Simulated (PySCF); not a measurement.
# Timings for C4H6O3SSi: BHandHLYP and PBE0

C4H6O3SSi (SMILES O=S(=O)(O)C1=CC=C[SiH2]1) has 15 atoms, and is taken here as neutral and with spin multiplicity 1. An NMR calculation at the PBE0/pcSseg-1 level (197 basis functions) took 93 s in PySCF, on 1 thread of an Intel Xeon at 2.5 GHz. Every run below took under five minutes.

Neighbour distances include: S–O 1.43 to 1.63 Å, C–S 1.74 Å, Si–C 1.88 to 1.90 Å, C–C 1.33 to 1.46 Å. NMR calculations, computed with PySCF 2.14.0 (with in-house routines). Settings: density fitting.
- BHandHLYP (pcseg-1, 164 functions; also field gradients): 22 s on 1 thread of an Arm Neoverse V1; mean C shielding 44.4 ppm, mean H shielding 26.13 ppm, HOMO–LUMO gap 7.01 eV
- PBE0 (pcSseg-1, 197 functions): 93 s on 1 thread of an Intel Xeon at 2.5 GHz; mean C shielding 34.8 ppm, mean H shielding 25.69 ppm, HOMO–LUMO gap 5.10 eV

No ratio is drawn from the two times, since the runs differ in hardware and settings.

Each time is the wall time of a single run on a shared host, where other jobs can slow it. Results belong to these settings; their convergence is not shown here.
